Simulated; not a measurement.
# C3H11BSi: results and run times by method

C3H11BSi (SMILES CBCC[SiH3]) has 16 atoms, and is taken here as neutral and with spin multiplicity 3, which need not be its ground state. A run at the r²SCANh-D3(BJ)-ATM/def2-mTZVPP level (158 basis functions) took 10 s, on 4 threads of an Intel Xeon 6975P-C (Granite Rapids). Every run below took under a minute.

Neighbour distances include: Si–C 1.71 Å, C–C 1.45 Å, B–C 1.60 to 1.72 Å, Si–H 1.38 to 1.56 Å. The geometry need not be a minimum. Single point, computed with an electronic-structure code. Settings: def2-mTZVPP (158 functions); unrestricted. r²SCANh-D3(BJ)-ATM took 10 s on 4 threads of an Intel Xeon 6975P-C (Granite Rapids). Result: energy −434.92981 hartree.

Another geometry was used too. Neighbour distances include: Si–C 1.99 Å, C–C 1.60 Å, B–C 1.51 to 1.66 Å, Si–H 1.34 to 1.52 Å. The geometry need not be a minimum. Single point, run with an electronic-structure code. Settings: STO-3G (40 functions); unrestricted. PBE0-DH (9 frozen orbitals) took 0.50 s on 4 threads of an Intel Xeon 6975P-C (Granite Rapids). Result: energy −429.51331 hartree.

The r²SCANh-D3(BJ)-ATM/def2-mTZVPP run was launched with `dft run in.yaml --threads 4 --pin off --events-out ev --progress --plain --max-ram 10444MiB`.

Each time is the wall time of a single run on a host shared with other jobs, which makes it rough. The times of the program are those of a development build of December 2026. Unless noted, its times include a search for a lower state from other starts. Results belong to these settings; their convergence is not shown here.
